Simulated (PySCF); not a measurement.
# How long does PBE0 take for ErN3H6?

ErN3H6 has 10 atoms, and is taken here as neutral and with spin multiplicity 1. A run at the PBE0 level (105 basis functions) finished in 4.9 s in PySCF, on 2 threads of an Arm Neoverse V2, building on an earlier run. Every run below took under ten seconds.

Neighbour distances: Er–N 2.16 Å, N–H 1.03 Å. Single points with forces, run with PySCF 2.14.0. Settings: Er lcecp-1-SVP with ECP57, N def2-SVP, H def2-SVP (105 functions); density fitting; 11 f electrons in the core, outside the multiplicity; started from an earlier run. Hardware for each run: 2 threads of an Arm Neoverse V2.
- BLYP: 5.2 s; energy −205.98878 hartree, HOMO–LUMO gap 2.80 eV
- M06-L: 8.7 s; energy −206.06438 hartree, HOMO–LUMO gap 4.17 eV
- r²SCAN: 8.1 s; energy −206.00020 hartree, HOMO–LUMO gap 3.58 eV
- PBE0: 4.9 s; energy −205.87734 hartree, HOMO–LUMO gap 5.00 eV

No ratio to BLYP is drawn for M06-L, r²SCAN or PBE0, because of a start from an earlier run.

The PBE0 run was launched with `OMP_NUM_THREADS=2 python run.py`.

Each time is the wall time of a single run on a shared host, where other jobs can slow it. The results hold for the settings shown, and need not be converged.
